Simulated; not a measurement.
CH4B2S at 3 levels of theory: results, times and hardware

CH4B2S has 8 atoms, and is taken here as neutral and with spin multiplicity 1. A run at the CCSD(T)/def2-TZVP level (154 basis functions) needed 19 s, on 2 threads of an Intel Xeon at 2.5 GHz (Skylake/Cascade Lake). Every run below took under a minute.

Neighbour distances include: B–S 1.82 Å, B–C 1.56 Å, B–B 2.01 Å, C–H 1.09 to 1.10 Å. Single points, run with an electronic-structure code. Each run used 2 threads of an Intel Xeon at 2.5 GHz (Skylake/Cascade Lake).

Method   Basis                       Energy (hartree)  Correlation energy (hartree)  HOMO–LUMO gap (eV)  Dipole (D)  Wall time  Notes
PBE0     def2-TZVPD (193 functions)  −488.21216        –                             6.56                0.98        9.3 s      also forces
CCSD(T)  def2-TZVP (154 functions)   −487.75589        −0.59615                      –                   –           19 s       8 frozen orbitals

No cost ratio is given, since the runs differ in settings.

Another geometry was used too. Neighbour distances include: B–S 1.79 Å, B–C 1.57 Å, B–B 2.01 Å, C–H 1.09 Å. Single point, computed with an electronic-structure code. Settings: def2-SVP (80 functions); no search from other starts. r²SCAN-D4 took 2.3 s on 2 threads of an Intel Xeon at 2.5 GHz (Skylake/Cascade Lake). Result: energy −488.15101 hartree, HOMO–LUMO gap 5.03 eV.

The CCSD(T)/def2-TZVP run was launched with:
    dft run input.yaml --threads 2 --pin off --max-ram 4350MiB --events-out events.jsonl --progress --plain --runs-dir runs

Times are wall-clock times, each measured once on a shared host, where other jobs can slow it. The times of the program are those of a development build of December 2026. Unless noted, its times include a search for a lower state from other starts. Results belong to these settings; their convergence is not shown here.
